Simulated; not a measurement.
# C2H9GaOSi: results and run times by method

C2H9GaOSi has 14 atoms, and is taken here as neutral and with spin multiplicity 1. A run at the r²SCAN-D4/def2-SVP level (137 basis functions) finished in 3.6 s, on 2 threads of an Arm Neoverse V1. Every run below took under ten seconds.

Neighbour distances include: Ga–O 2.31 Å, Ga–C 2.17 Å, Si–C 1.92 Å, C–O 1.43 Å. Single points, run with an electronic-structure code. Each run used 2 threads of an Arm Neoverse V1.

| Method | Basis | Energy (hartree) | HOMO–LUMO gap (eV) | Wall time | Notes |
| --- | --- | --- | --- | --- | --- |
| r²SCAN-D4 | def2-SVP (137 functions) | −2370.57275 | 3.01 | 3.6 s | no search from other starts |
| HF | STO-3G (51 functions) | −2340.30260 | – | 1.3 s |  |

No ratio is drawn from the two times, since the runs differ in settings.

The r²SCAN-D4/def2-SVP run was launched with `dft run input.yaml --threads 2 --pin off --max-ram 5220MiB --events-out events.jsonl --progress --plain --runs-dir runs`.

Each time is the wall time of a single run on a host shared with other jobs, which makes it rough. The program was a development build of December 2026, and later builds may differ in speed. Unless noted, its times include a search for a lower state from other starts. The results hold for the settings shown, and need not be converged.
